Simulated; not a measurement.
# What HF and r²SCAN cost for GeSiH4OCl

GeSiH4OCl (SMILES [OH][GeH][SiH2]Cl) has 8 atoms, and is taken here as neutral and with spin multiplicity 2. A run at the r²SCAN-D4/def2-SVP level (102 basis functions) finished in 2.0 s, on 2 threads of an Intel Xeon 6975P-C (Granite Rapids). Every run below took under ten seconds.

Neighbour distances include: Ge–Si 2.46 Å, Ge–O 1.78 Å, Si–Cl 2.01 Å, Ge–H 1.59 Å. Single points, computed with an electronic-structure code. Settings: unrestricted. Each one ran with 2 threads of an Intel Xeon 6975P-C (Granite Rapids).
- r²SCAN-D4 (def2-SVP, 102 functions; no search from other starts): 2.0 s; energy −2903.69303 hartree
- HF (STO-3G, 45 functions): 0.28 s; energy −2868.12824 hartree

No ratio is drawn from the two times, since the runs differ in settings.

The r²SCAN-D4/def2-SVP run was launched with `dft run input.yaml --threads 2 --pin off --max-ram 4350MiB --events-out events.jsonl --progress --plain --runs-dir runs`.

Each time is the wall time of a single run on a shared host, where other jobs can slow it. The times of the program are those of a development build of December 2026. Unless noted, its times include a search for a lower state from other starts. Results belong to these settings; their convergence is not shown here.
